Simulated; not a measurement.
# Timings for C3H4F2: r²SCAN, MP2 and more

C3H4F2 (SMILES CC=C(F)F) has 9 atoms, and is taken here as neutral and with spin multiplicity 1. A run at the MP2/def2-TZVPP level (211 basis functions) finished in 6.0 s, on 1 thread of an Arm Neoverse V1. Every run below took under a minute.

Neighbour distances: C–F 1.31 to 1.32 Å, C–C 1.33 to 1.49 Å, C–H 1.09 to 1.10 Å. Single points, run with an electronic-structure code. Each one ran with 1 thread of an Arm Neoverse V1.
- PBE0 (def2-TZVPD, 227 functions; also forces): 11 s; energy −316.18770 hartree, HOMO–LUMO gap 7.50 eV, dipole 1.58 D
- MP2 (def2-TZVPP, 211 functions; 5 frozen orbitals): 6.0 s; energy −315.89921 hartree, correlation energy −0.98478 hartree
- CCSD(T) (def2-SVP, 90 functions; 5 frozen orbitals): 11 s; energy −315.36003 hartree, correlation energy −0.82588 hartree

No ratio to PBE0/def2-TZVPD is drawn for MP2/def2-TZVPP or CCSD(T)/def2-SVP, since the runs differ in settings.

Another geometry was used too. Neighbour distances: C–F 1.33 Å, C–C 1.32 to 1.49 Å, C–H 1.08 to 1.09 Å. Single point, run with an electronic-structure code. Settings: def2-SVP (90 functions); no search from other starts. r²SCAN-D4 took 2.4 s on 1 thread of an Arm Neoverse V1. Result: energy −315.98709 hartree.

The MP2/def2-TZVPP run was launched with `dft run input.yaml --threads 1 --pin off --max-ram 2610MiB --events-out events.jsonl --progress --plain --runs-dir runs`.

Times are wall-clock times, each measured once on a host shared with other jobs, which makes it rough. The times of the program are those of a development build of December 2026. Unless noted, its times include a search for a lower state from other starts. The results hold for the settings shown, and need not be converged.
